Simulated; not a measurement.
# C3H6FIn: results and run times by method

C3H6FIn (SMILES C=C(F)[CH2][InH2]) has 11 atoms, and is taken here as neutral and with spin multiplicity 1. A run at the CCSD(T)/def2-TZVPP level (258 basis functions) finished in 4.7 min, on 4 threads of an Arm Neoverse V2.

Neighbour distances include: In–C 2.19 Å, C–F 1.36 Å, C–C 1.32 to 1.46 Å, In–H 1.72 to 1.73 Å. Single points, computed with an electronic-structure code. Settings: core potential. Hardware for each run: 4 threads of an Arm Neoverse V2.

| Method | Basis | Energy (hartree) | Correlation energy (hartree) | HOMO–LUMO gap (eV) | Dipole (D) | Wall time | Notes |
| --- | --- | --- | --- | --- | --- | --- | --- |
| LDA | def2-TZVPP (258 functions) | −405.87740 | – | 3.04 | – | 1.3 s |  |
| BLYP-D4 | def2-TZVPP (258 functions) | −407.84517 | – | 3.03 | – | 2.4 s |  |
| B97M-V | def2-TZVPP (258 functions) | −407.91500 | – | 3.35 | – | 10 s |  |
| r²SCAN-D4 | def2-TZVPP (258 functions) | −407.89925 | – | 3.60 | 1.67 | 4.6 s | also forces |
| HSE06-D4 | def2-TZVPP (258 functions) | −407.69177 | – | 4.22 | – | 3.4 s |  |
| PBE0-D4 | def2-TZVPP (258 functions) | −407.70487 | – | 4.97 | – | 2.9 s |  |
| r²SCANh-D4 | def2-TZVPP (258 functions) | −407.87464 | – | 4.27 | – | 5.0 s |  |
| PBE-QIDH | def2-TZVPP (258 functions) | −407.46122 | – | – | – | 6.0 s | 8 frozen orbitals |
| MP2 | def2-QZVPP (490 functions) | −407.06745 | −1.27942 | – | – | 23 s | 8 frozen orbitals |
| RPA@PBE | def2-TZVPP (258 functions) | −407.33165 | −1.62046 | – | – | 8.0 s | 8 frozen orbitals |
| CCSD(T) | def2-TZVPP (258 functions) | −406.88095 | −1.10378 | – | – | 4.7 min | 8 frozen orbitals |

On like hardware and at like settings, PBE-QIDH/def2-TZVPP took about 4.6 times as long as LDA/def2-TZVPP, RPA@PBE/def2-TZVPP about 6.2 times and CCSD(T)/def2-TZVPP about 220 times. No ratio to LDA/def2-TZVPP is drawn for r²SCAN-D4/def2-TZVPP or MP2/def2-QZVPP, since the runs differ in settings.

The CCSD(T)/def2-TZVPP run was launched with `dft run in.yaml --threads 4 --pin off --events-out ev --progress --plain --max-ram 10444MiB`.

Times are wall-clock times, each measured once on a shared host, where other jobs can slow it. The times of the program are those of a development build of December 2026. Unless noted, its times include a search for a lower state from other starts. The results hold for the settings shown, and need not be converged.
